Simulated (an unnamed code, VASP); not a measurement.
# What PBE and r²SCAN cost for BeY3

The system is a crystal of composition BeY3. A relaxation of cell and atoms at the r²SCAN level (4 atoms, 5×5×5 k mesh) needed 4.4 min in VASP, with 1 MPI rank on an Intel Xeon 6975P-C (Granite Rapids).

Starting cell: 4 atoms, space group Pm-3m, edges of 4.410 Å, angles of 90°, 21.43 Å³ per atom. Relaxation of cell and atoms, computed with the unnamed code. Settings: plane waves to 420 eV with PAW; a 4×4×4 k mesh; no spin polarisation; PBE. Result: relaxed volume 25.89 Å³/atom, no gap.

Starting cell: 4 atoms, space group Pm-3m, edges of 4.270 Å, angles of 90°, 19.46 Å³ per atom. Relaxation of cell and atoms, run with VASP 6.6.1. Settings: plane waves to 660 eV with PAW (Be, Y_sv); a 5×5×5 k mesh; no spin polarisation. r²SCAN took 4.4 min with 1 MPI rank on an Intel Xeon 6975P-C (Granite Rapids). Result: relaxed volume 26.12 Å³/atom, no gap.

The time of r²SCAN includes a first relaxation with PBE, which took 58 s.

Each step of the r²SCAN run was launched with `mpirun -np 1 vasp_std > vasp.out`.

Each time is the wall time of a single run on a shared host, where other jobs can slow it. The unnamed code was a development build of December 2026. The results hold for the settings shown, and need not be converged.
